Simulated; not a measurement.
What HF and r²SCAN cost for SiSbH5O2Cl

SiSbH5O2Cl (SMILES O[SiH2][Cl+][SbH][OH]) has 10 atoms, and is taken here with a charge of +1 and with spin multiplicity 1. A run at the r²SCAN-D4/def2-SVP level (115 basis functions) needed 1.2 s, on 2 threads of an Intel Xeon 6975P-C (Granite Rapids). Every run below took under ten seconds.

Neighbour distances include: Sb–Cl 2.48 Å, Sb–O 1.92 Å, Si–Cl 2.24 Å, Si–O 1.58 Å. Single points, run with an electronic-structure code. Each one ran with 2 threads of an Intel Xeon 6975P-C (Granite Rapids).

Method     Basis                     Energy (hartree)  HOMO–LUMO gap (eV)  Wall time  Notes
r²SCAN-D4  def2-SVP (115 functions)  −1142.81217       4.23                1.2 s      no search from other starts; core potential
HF         STO-3G (60 functions)     −7142.02634       –                   0.38 s

No cost ratio is given, since the runs differ in settings.

The r²SCAN-D4/def2-SVP run was launched with:
    dft run input.yaml --threads 2 --pin off --max-ram 4350MiB --events-out events.jsonl --progress --plain --runs-dir runs

Each time is the wall time of a single run on a host shared with other jobs, which makes it rough. The times of the program are those of a development build of December 2026. Unless noted, its times include a search for a lower state from other starts. The results hold for the settings shown, and need not be converged.
